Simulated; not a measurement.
# What PBE and PBE0 cost for C8H19In

C8H19In has 28 atoms, and is taken here as neutral and with spin multiplicity 3, which need not be its ground state. A run at the PBE0-D4/def2-TZVP level (412 basis functions) needed 2.6 min, on 4 threads of an Arm Neoverse V2. Every run below took under five minutes.

Neighbour distances: In–C 2.20 to 2.21 Å, C–C 1.53 Å, C–H 1.10 to 1.11 Å. Single points, run with an electronic-structure code. Settings: def2-TZVP (412 functions); unrestricted; no search from other starts; core potential. Hardware for each run: 4 threads of an Arm Neoverse V2.
- PBE-D4 (started from an earlier run): 37 s; energy −505.94626 hartree
- r²SCAN-D4 (started from an earlier run): 83 s; energy −506.25488 hartree
- PBE0-D4: 2.6 min; energy −505.99569 hartree

No ratio to PBE-D4 is drawn for r²SCAN-D4 or PBE0-D4, because of different settings or a start from an earlier run.

The PBE0-D4 run was launched with `dft run in.yaml --threads 4 --pin off --events-out ev --progress --plain --max-ram 6963MiB`.

Times are wall-clock times, each measured once on a shared host, where other jobs can slow it. The times of the program are those of a development build of December 2026. The results hold for the settings shown, and need not be converged.
